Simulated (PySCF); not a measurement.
# How long does PBE0 take for C4H8BN?

C4H8BN (SMILES C=C[BH2-][N+]#CC) has 14 atoms, and is taken here as neutral and with spin multiplicity 1. A TDDFT calculation at the PBE0/def2-SVPD level (184 basis functions) took 23 s in PySCF, on 1 thread of an Arm Neoverse V1. Every run below took under a minute.

Neighbour distances include: C–N 1.15 Å, C–C 1.32 to 1.43 Å, B–N 1.47 Å, B–C 1.61 Å. TDDFT calculation with polarisability and fields on a grid, run with PySCF 2.14.0 (with in-house routines). Settings: def2-SVPD (184 functions); density fitting. PBE0 (6 singlets and 2 triplets) took 23 s on 1 thread of an Arm Neoverse V1. Result: lowest singlet excitation 4.72 eV, HOMO–LUMO gap 5.91 eV.

Neighbour distances include: C–N 1.15 Å, C–C 1.32 to 1.43 Å, B–N 1.47 Å, B–C 1.61 Å. TDDFT calculation with polarisability, computed with PySCF 2.14.0 (with in-house routines). Settings: MINI (38 functions); density fitting. B97-D (1 singlet) took 3.7 s on 1 thread of an Arm Neoverse V2. Result: lowest singlet excitation 3.51 eV, HOMO–LUMO gap 3.48 eV.

Each time is the wall time of a single run on a host shared with other jobs, which makes it rough. Results belong to these settings; their convergence is not shown here.
